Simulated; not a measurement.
# Timings for Sn2S: PBE, B2PLYP and more

Sn2S has 3 atoms, and is taken here as neutral and with spin multiplicity 1. A run at the B2PLYP/def2-TZVP level (137 basis functions) needed 3.3 s, on 4 threads of an Arm Neoverse V2, building on an earlier run. Every run below took under ten seconds.

Neighbour distances: Sn–S 2.38 Å. Single points, run with an electronic-structure code. Settings: def2-TZVP (137 functions); no search from other starts; core potential; started from an earlier run. Hardware for each run: 4 threads of an Arm Neoverse V2.

| Method | Energy (hartree) | HOMO–LUMO gap (eV) | Dipole (D) | Wall time | Notes |
| --- | --- | --- | --- | --- | --- |
| PBE-D4 | −826.66898 | – | 0.85 | 2.2 s | also forces |
| r²SCAN-D4 | −826.95826 | – | – | 5.5 s |  |
| PBE0-D4 | −826.69744 | 1.00 | – | 3.5 s |  |
| r²SCANh-D4 | −826.92905 | 0.44 | – | 6.5 s |  |
| B2PLYP | −826.28743 | – | – | 3.3 s | 13 frozen orbitals |

No ratio to PBE-D4 is drawn for the higher levels, since the runs differ in settings.

The B2PLYP run was launched with `dft run in.yaml --threads 4 --pin off --events-out ev --progress --plain --max-ram 3916MiB`.

Each time is the wall time of a single run on a host shared with other jobs, which makes it rough. The program was a development build of December 2026, and later builds may differ in speed. The results hold for the settings shown, and need not be converged.
